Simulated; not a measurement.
The cost of calculations on GaGe63

The system is a supercell of composition GaGe63 with a charge of −1 per cell. A run at the HSE06 level (64 atoms, 1×1×1 shifted k mesh) took 65 s, on one NVIDIA GB300 GPU and 8 threads of an Arm Neoverse V2. Every run below took under five minutes.

Cell: 64 atoms, edges of 11.351 Å, angles of 90°, 22.85 Å³ per atom. Single points with forces, populations and analysis of states, computed with an electronic-structure code. Settings: a 1×1×1 shifted k mesh; no spin polarisation; symmetry off. Each one ran with one NVIDIA GB300 GPU and 8 threads of an Arm Neoverse V2.

Method  Basis        Gap (eV)  Largest force (eV/Å)  Wall time
r²SCAN  PAW, 500 eV  0.88      0.050                 7.6 s
HSE06   PAW, 420 eV  –         0.096                 65 s

No ratio is drawn from the two times, since the runs differ in settings. At one k point in this cell, the results of HSE06 may be off.

The HSE06 run was launched with:
    dft run in.yaml --threads 8 --pin off --max-ram 118750MiB --runs-dir r --events-out ev --progress --plain --backend cuda --devices 0,

Each time is the wall time of a single run on a host shared with other jobs, which makes it rough. Other jobs may have used the GPU too. The times of the program are those of a development build of December 2026. Gaps lie between the cell's highest filled and lowest empty level on the k mesh. The results hold for the settings shown, and need not be converged.
